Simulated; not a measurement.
# How long does CCSD(T) take for BH2O2?

BH2O2 has 5 atoms, and is taken here as neutral and with spin multiplicity 2. A run at the CCSD(T)/def2-SVP level (52 basis functions) needed 3.3 s, on 1 thread of an AMD EPYC 7R13 (Zen 3). Every run below took under ten seconds.

Neighbour distances: B–O 1.33 to 1.36 Å, O–H 0.97 Å, B–H 1.22 Å. Single points, run with an electronic-structure code. Settings: def2-SVP (52 functions); unrestricted. Each one ran with 1 thread of an AMD EPYC 7R13 (Zen 3).

| Method | Energy (hartree) | Correlation energy (hartree) | Wall time | Notes |
| --- | --- | --- | --- | --- |
| PBE | −176.18543 | – | 1.1 s |  |
| SVWN5 | −175.01965 | – | 0.67 s |  |
| r²SCAN | −176.29445 | – | 2.6 s |  |
| HF | −175.48893 | – | 0.54 s |  |
| B3LYP | −176.39118 | – | 1.2 s |  |
| PBE0-D4 | −176.19104 | – | 1.5 s |  |
| ωB97M-V | −176.32402 | – | 6.0 s |  |
| B2PLYP | −176.22570 | – | 2.0 s | 3 frozen orbitals |
| MP2 | −175.89815 | −0.40922 | 0.59 s | 3 frozen orbitals |
| RPA@PBE | −176.12007 | −0.67776 | 2.7 s | 3 frozen orbitals |
| CCSD(T) | −175.93578 | −0.44685 | 3.3 s | 3 frozen orbitals |

No ratio to PBE is drawn for the higher levels, because of different settings or searches for a lower state. MP2 gives 92 % of the correlation energy of CCSD(T).

The CCSD(T) run was launched with `dft run molecule.yaml --threads 1 --pin off --max-ram 3480MiB --events-out events.jsonl --progress --plain --runs-dir runs`.

Times are wall-clock times, each measured once on a shared host, where other jobs can slow it. The times of the program are those of a development build of December 2026. Unless noted, its times include a search for a lower state from other starts. Results belong to these settings; their convergence is not shown here.
